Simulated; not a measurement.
# What PBE and B3LYP cost for CH4AlBOS

CH4AlBOS (SMILES BC(=O)[S][AlH2]) has 9 atoms, and is taken here as neutral and with spin multiplicity 1. A geometry optimisation at the B3LYP-D4/STO-3G level (37 basis functions) needed 93 s, on 1 thread of an Intel Xeon 6975P-C (Granite Rapids). Every run below took under five minutes.

Neighbour distances at the start include: Al–S 2.31 Å, C–S 1.85 Å, C–O 1.20 Å, B–C 1.50 Å. Geometry optimisations, run with an electronic-structure code.

| Method | Basis | Energy (hartree) | Dipole (D) | Wall time | Hardware | Notes |
| --- | --- | --- | --- | --- | --- | --- |
| BLYP-D4 | 6-31G* (91 functions) | −781.16849 | 1.53 | 1.7 min | 1 thread, Arm Neoverse V1 |  |
| PBE-D4 | def2-SVP (98 functions) | −780.44604 | 1.17 | 33 s | 2 threads, Intel Xeon 6975P-C (Granite Rapids) |  |
| B3LYP-D4 | STO-3G (37 functions) | −772.10661 | 1.77 | 93 s | 1 thread, Intel Xeon 6975P-C (Granite Rapids) | unrestricted |

No ratio to PBE-D4/def2-SVP is drawn for B3LYP-D4/STO-3G, since the runs differ in hardware and settings.

The B3LYP-D4/STO-3G run was launched with `dft run input.yaml --threads 1 --pin off --max-ram 2048MiB --backend cpu --events-out ev --progress --plain --runs-dir out`.

Times are wall-clock times, each measured once on a host shared with other jobs, which makes it rough. The program was a development build of December 2026, and later builds may differ in speed. Unless noted, its times include a search for a lower state from other starts. Results belong to these settings; their convergence is not shown here.
